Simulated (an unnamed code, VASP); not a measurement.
Zn2GeSb2 at 2 levels of theory: results, times and hardware

The system is a crystal of composition Zn2GeSb2. A relaxation of cell and atoms at the r²SCAN+rVV10 level (5 atoms, 8×8×8 k mesh) needed 4.7 min in the unnamed code, on 2 threads of an Arm Neoverse V1.

Starting cell: 5 atoms, space group Immm, edges of 8.093 Å, angles of 151°, 151° and 41.5°, 24.90 Å³ per atom. Relaxation of cell and atoms, computed with the unnamed code. Further output: fields on a grid. Settings: plane waves to 500 eV with PAW; an 8×8×8 k mesh; no spin polarisation. r²SCAN+rVV10 took 4.7 min on 2 threads of an Arm Neoverse V1. Result: relaxed volume 25.20 Å³/atom, no gap.

The cell is the same as at the start above. Single point with forces and stress, computed with VASP 6.6.1. Settings: plane waves to 500 eV with PAW (Ge_d, Sb, Zn); an 8×8×8 k mesh; no spin polarisation; PBEsol. Result: no gap, pressure 0.2 GPa, largest force 0.030 eV/Å.

The r²SCAN+rVV10 run was launched with:
    dft run input.yaml --threads 2 --pin off --max-ram 2211MiB --backend cpu --events-out ev --progress --plain --runs-dir out

Each time is the wall time of a single run on a host shared with other jobs, which makes it rough. The unnamed code was a development build of December 2026, and later builds may differ in speed. Results belong to these settings; their convergence is not shown here.
